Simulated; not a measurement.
# Timings for Al2H2Cl2: PBE, CCSD(T) and more

Al2H2Cl2 has 6 atoms, and is taken here as neutral and with spin multiplicity 1. A run at the CCSD(T)/def2-TZVPP level (196 basis functions) took 50 s, on 2 threads of an Intel Xeon Platinum 8259CL (Cascade Lake). Every run below took under a minute.

Neighbour distances: Al–Cl 2.11 to 2.50 Å, Al–Al 2.48 Å, Al–H 1.58 to 1.59 Å. Single points, computed with an electronic-structure code. Settings: def2-TZVPP (196 functions). Each run used 2 threads of an Intel Xeon Platinum 8259CL (Cascade Lake).
- PBE-D4: 3.0 s; energy −1405.97073 hartree
- r²SCAN-D4: 6.5 s; energy −1406.50514 hartree
- B3LYP-D4: 5.5 s; energy −1406.70280 hartree
- PBE0-D4: 6.0 s; energy −1406.09134 hartree, HOMO–LUMO gap 4.59 eV
- ωB97M-V: 15 s; energy −1406.53793 hartree
- CCSD(T) (20 frozen orbitals): 50 s; energy −1404.76539 hartree, correlation energy −0.60577 hartree

At the same numerical settings on the same kind of machine, r²SCAN-D4 took about 2.2 times as long as PBE-D4, ωB97M-V about 5.1 times and CCSD(T) about 17 times.

The CCSD(T) run was launched with `dft run in.yaml --threads 2 --pin off --events-out ev --progress --plain --max-ram 4352MiB`.

Times are wall-clock times, each measured once on a host shared with other jobs, which makes it rough. The times of the program are those of a development build of December 2026. Unless noted, its times include a search for a lower state from other starts. Results belong to these settings; their convergence is not shown here.
